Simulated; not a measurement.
# How long does r²SCAN take for GaB?

The system is a crystal of composition GaB. A relaxation of cell and atoms at the r²SCAN level (4 atoms, 8×8×8 k mesh) finished in 58 s, on 1 thread of an AMD EPYC 9R45 (Zen 5). Every run below took under five minutes.

Starting cell: 4 atoms, space group Cmcm, edges of 3.951, 3.951 and 2.756 Å, angles of 90°, 90° and 139.1°, 7.04 Å³ per atom. Relaxation of cell and atoms, computed with an electronic-structure code. Settings: plane waves to 500 eV with PAW; an 8×8×8 k mesh; no spin polarisation. r²SCAN took 58 s on 1 thread of an AMD EPYC 9R45 (Zen 5). Result: relaxed volume 13.47 Å³/atom, no gap.

Starting cell: 4 atoms, space group Cmcm, edges of 5.428, 5.428 and 3.141 Å, angles of 90°, 90° and 143.1°, 13.88 Å³ per atom. Relaxation of cell and atoms, run with an electronic-structure code. Settings: plane waves to 420 eV with PAW; a 14×14×14 k mesh; no spin polarisation. PBE took 4.0 min on 1 thread of an Intel Xeon Platinum 8259CL (Cascade Lake). Result: relaxed volume 13.90 Å³/atom, no gap.

The r²SCAN run was launched with `dft run input.yaml --threads 1 --pin off --max-ram 2560MiB --backend cpu --events-out ev --progress --plain --runs-dir out`.

Each time is the wall time of a single run on a host shared with other jobs, which makes it rough. The program was a development build of December 2026, and later builds may differ in speed. Results belong to these settings; their convergence is not shown here.
